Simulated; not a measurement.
# Timings for Ga4O5: PBE, B2PLYP and more

Ga4O5 has 9 atoms, and is taken here with a charge of +1 and with spin multiplicity 2. A run at the B2PLYP/def2-SVP level (198 basis functions) took 18 s, on 4 threads of an Arm Neoverse V2, building on an earlier run. Every run below took under a minute.

Neighbour distances: Ga–Ga 2.63 Å, Ga–O 1.74 to 1.94 Å. Single points, computed with an electronic-structure code. Settings: def2-SVP (198 functions); unrestricted; no search from other starts. Each run used 4 threads of an Arm Neoverse V2.
- PBE-D4 (started from an earlier run): 6.0 s; energy −8072.67700 hartree
- PBE0-D4: 13 s; energy −8072.79701 hartree
- B2PLYP (41 frozen orbitals; started from an earlier run): 18 s; energy −8072.42736 hartree

No ratio to PBE-D4 is drawn for PBE0-D4 or B2PLYP, because of different settings or a start from an earlier run.

The B2PLYP run was launched with `dft run in.yaml --threads 4 --pin off --events-out ev --progress --plain --max-ram 4787MiB`.

Each time is the wall time of a single run on a host shared with other jobs, which makes it rough. The times of the program are those of a development build of December 2026. Results belong to these settings; their convergence is not shown here.
